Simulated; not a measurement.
# The cost of calculations on InGa15As16

The system is a supercell of composition InGa15As16 with a charge of +1 per cell. A run at the HSE06 level (32 atoms, 1×1×1 shifted k mesh) finished in 92 s, on one NVIDIA H100 GPU and 2 threads of an AMD EPYC 7R13 (Zen 3), building on an earlier run.

Cell: 32 atoms, edges of 9.812 Å, angles of 109.5°, 22.72 Å³ per atom. Single points with forces, run with an electronic-structure code. Settings: a 1×1×1 shifted k mesh; spin-polarised; total moment held. Hardware for each run: one NVIDIA H100 GPU and 2 threads of an AMD EPYC 7R13 (Zen 3).

| Method | Basis | Gap (eV) | Largest force (eV/Å) | Net moment (μB) | Wall time | Notes |
| --- | --- | --- | --- | --- | --- | --- |
| PBE | PAW (an earlier set), 550 eV | 0.09 | 0.042 | 1.00 | 16 s |  |
| r²SCAN | PAW (an earlier set), 500 eV | 0.14 | 0.041 | 1.00 | 22 s |  |
| HSE06 | PAW (an earlier set), 420 eV | – | 0.078 | – | 92 s | started from an earlier run; also populations, field gradients and analysis of states |

No ratio to PBE is drawn for r²SCAN or HSE06, since the runs differ in settings. At one k point in this cell, the results of HSE06 may be off.

Times are wall-clock times, each measured once on a shared host, where other jobs can slow it. Other jobs may have used the GPU too. The times of the program are those of a development build of December 2026. With spin, its times can include a search for a lower state. Gaps lie between the cell's highest filled and lowest empty level on the k mesh. The 1×1×1 mesh is coarse, and a denser one would cost more. Results belong to these settings; their convergence is not shown here.
